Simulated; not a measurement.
# How long does PBE0 take for Ag2H?

Ag2H has 3 atoms, and is taken here with a charge of −1 and with spin multiplicity 3, which need not be its ground state. A run at the PBE0-D4/def2-TZVPD level (89 basis functions) needed 1.4 s, on 4 threads of an Arm Neoverse V2. Every run below took under ten seconds.

Neighbour distances: Ag–Ag 2.97 Å, Ag–H 1.70 Å. Single points, computed with an electronic-structure code. Settings: def2-TZVPD (89 functions); unrestricted; no search from other starts; core potential. Each one ran with 4 threads of an Arm Neoverse V2.
- PBE-D4 (started from an earlier run): 1.2 s; energy −294.61850 hartree
- r²SCAN-D4 (started from an earlier run): 2.6 s; energy −294.69090 hartree
- PBE0-D4: 1.4 s; energy −294.57575 hartree

No ratio to PBE-D4 is drawn for r²SCAN-D4 or PBE0-D4, because of different settings or a start from an earlier run. The highest filled level lies above zero in at least one run, where the extra charge is then held only by the finite basis.

The PBE0-D4 run was launched with `dft run in.yaml --threads 4 --pin off --events-out ev --progress --plain --max-ram 3916MiB`.

Times are wall-clock times, each measured once on a shared host, where other jobs can slow it. The program was a development build of December 2026, and later builds may differ in speed. The results hold for the settings shown, and need not be converged.
